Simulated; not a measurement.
# ZrSe: results and run times by method

The system is a crystal of composition ZrSe. A relaxation of cell and atoms at the r²SCAN level (4 atoms, 10×10×6 k mesh) took 75 s, on 2 threads of an Arm Neoverse V2, building on an earlier run. Every run below took under five minutes.

Starting cell: 4 atoms, space group P6_3/mmc, edges of 3.772, 3.772 and 6.342 Å, angles of 90°, 90° and 120°, 19.54 Å³ per atom. Relaxation of cell and atoms, run with an electronic-structure code. Further output: DOS, Bader charges, populations and fields on a grid. Settings: plane waves to 500 eV with PAW; a 10×10×6 k mesh; no spin polarisation; started from an earlier run. r²SCAN took 75 s on 2 threads of an Arm Neoverse V2. Result: relaxed volume 20.37 Å³/atom, no gap.

Another cell: 4 atoms, space group P6_3/mmc, edges of 3.523, 3.523 and 7.455 Å, angles of 90°, 90° and 120°, 20.03 Å³ per atom. Single point with forces and stress, run with an electronic-structure code. Settings: plane waves to 420 eV with PAW; a 6×6×4 k mesh; no spin polarisation. PBE took 1.4 s on 1 thread of an AMD EPYC 9R45 (Zen 5). Result: no gap, pressure −0.1 GPa.

The r²SCAN run was launched with `dft run input.yaml --threads 2 --pin off --max-ram 3584MiB --backend cpu --events-out ev --progress --plain --runs-dir out`.

Each time is the wall time of a single run on a shared host, where other jobs can slow it. The times of the program are those of a development build of December 2026. The results hold for the settings shown, and need not be converged.
